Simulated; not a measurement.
# How long does r²SCAN take for CH2AlCuGe?

CH2AlCuGe has 6 atoms, and is taken here as neutral and with spin multiplicity 1. A run at the r²SCAN-D4/def2-SVP level (105 basis functions) needed 2.6 s, on 2 threads of an Arm Neoverse V2.

Neighbour distances include: Cu–Ge 2.91 Å, Cu–Al 2.66 Å, Ge–C 1.85 Å, Cu–C 2.03 Å. Single points, computed with an electronic-structure code. Hardware for each run: 2 threads of an Arm Neoverse V2.
- r²SCAN-D4 (def2-SVP, 105 functions; no search from other starts): 2.6 s; energy −3998.52608 hartree
- HF (STO-3G, 52 functions): 3.0 s; energy −3949.54638 hartree

No cost ratio is given, since the runs differ in settings.

The r²SCAN-D4/def2-SVP run was launched with `dft run input.yaml --threads 2 --pin off --max-ram 4350MiB --events-out events.jsonl --progress --plain --runs-dir runs`.

Each time is the wall time of a single run on a shared host, where other jobs can slow it. The times of the program are those of a development build of December 2026. Unless noted, its times include a search for a lower state from other starts. Results belong to these settings; their convergence is not shown here.
